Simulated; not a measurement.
# The cost of calculations on AlSiH2O3Cl3

AlSiH2O3Cl3 has 10 atoms, and is taken here as neutral and with spin multiplicity 1. A run at the CCSD(T)/def2-TZVPP level took 6.5 min, on 8 threads of an Intel Xeon at 2.7 GHz.

Neighbour distances: Si–Cl 2.04 Å, Si–O 1.61 Å, Al–O 1.68 to 1.71 Å, O–H 0.96 Å. Single points, run with an electronic-structure code. Settings: def2-TZVPP. Each one ran with 8 threads of an Intel Xeon at 2.7 GHz.

| Method | Energy (hartree) | Dipole (D) | Wall time | Notes |
| --- | --- | --- | --- | --- |
| LDA | −2131.71510 | 2.59 | 3.2 s | also forces |
| PBE-D4 | −2138.89639 | 2.57 | 4.0 s | also forces |
| B97M-V | −2139.41598 | 2.57 | 8.0 s | also forces |
| r²SCAN-D4 | −2139.73329 | 2.61 | 5.9 s | also forces |
| B3LYP-D4 | −2140.07445 | 2.56 | 7.5 s | also forces |
| PBE0-D4 | −2139.05443 | 2.58 | 9.3 s | also forces |
| ωB97M-V | −2139.82653 | 2.56 | 16 s | also forces |
| B2PLYP | −2139.21751 | – | 8.5 s |  |
| MP2 | −2137.14694 | – | 6.5 s |  |
| CCSD(T) | −2137.25541 | – | 6.5 min |  |

On like hardware and at like settings, r²SCAN-D4 took about 1.5 times as long as PBE-D4, and ωB97M-V about 4.1 times. No ratio to PBE-D4 is drawn for B2PLYP, MP2 or CCSD(T), since the runs differ in settings.

The CCSD(T) run was launched with `dft run input.yaml --threads 8 --pin off --max-ram 18432MiB --backend cpu --events-out ev --progress --plain --runs-dir out`.

Each time is the wall time of a single run on a host shared with other jobs, which makes it rough. The program was a development build of December 2026, and later builds may differ in speed. Unless noted, its times include a search for a lower state from other starts. The results hold for the settings shown, and need not be converged.
